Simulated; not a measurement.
Timings for CuSe4: PBE, PBE0 and more

CuSe4 has 5 atoms, and is taken here with a charge of −1 and with spin multiplicity 3, which need not be its ground state. A run at the PBE0-D4/def2-TZVPD level (276 basis functions) needed 45 s, on 4 threads of an Arm Neoverse V2. Every run below took under a minute.

Neighbour distances: Se–Se 2.32 Å, Cu–Se 2.34 Å. Single points, computed with an electronic-structure code. Settings: def2-TZVPD (276 functions); unrestricted; no search from other starts. Each one ran with 4 threads of an Arm Neoverse V2.

Method     Energy (hartree)  Wall time  Notes
PBE-D4     −11245.30307      9.5 s      started from an earlier run
r²SCAN-D4  −11246.91532      22 s       started from an earlier run
PBE0-D4    −11245.57745      45 s

No ratio to PBE-D4 is drawn for r²SCAN-D4 or PBE0-D4, because of different settings or a start from an earlier run.

The PBE0-D4 run was launched with:
    dft run in.yaml --threads 4 --pin off --events-out ev --progress --plain --max-ram 4787MiB

Times are wall-clock times, each measured once on a shared host, where other jobs can slow it. The program was a development build of December 2026, and later builds may differ in speed. The results hold for the settings shown, and need not be converged.
